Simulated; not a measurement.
# Timings for GaSi2H3: HF and r²SCAN

GaSi2H3 (SMILES [SiH]#[SiH-][GaH+]) has 6 atoms, and is taken here as neutral and with spin multiplicity 1. A run at the r²SCAN-D4/def2-SVP level (83 basis functions) needed 6.0 s, on 1 thread of an AMD EPYC (Zen 3). Every run below took under ten seconds.

Neighbour distances: Ga–Si 2.49 Å, Si–Si 2.35 Å, Ga–H 1.89 Å, Si–H 1.52 to 1.57 Å. Single points, computed with an electronic-structure code. Hardware for each run: 1 thread of an AMD EPYC (Zen 3).
- r²SCAN-D4 (def2-SVP, 83 functions; no search from other starts): 6.0 s; energy −2505.00475 hartree, HOMO–LUMO gap 0.82 eV
- HF (STO-3G, 39 functions): 4.5 s; energy −2473.56501 hartree

No cost ratio is given, since the runs differ in settings.

The r²SCAN-D4/def2-SVP run was launched with `dft run input.yaml --threads 1 --pin off --max-ram 2610MiB --events-out events.jsonl --progress --plain --runs-dir runs`.

Each time is the wall time of a single run on a shared host, where other jobs can slow it. The times of the program are those of a development build of December 2026. Unless noted, its times include a search for a lower state from other starts. Results belong to these settings; their convergence is not shown here.
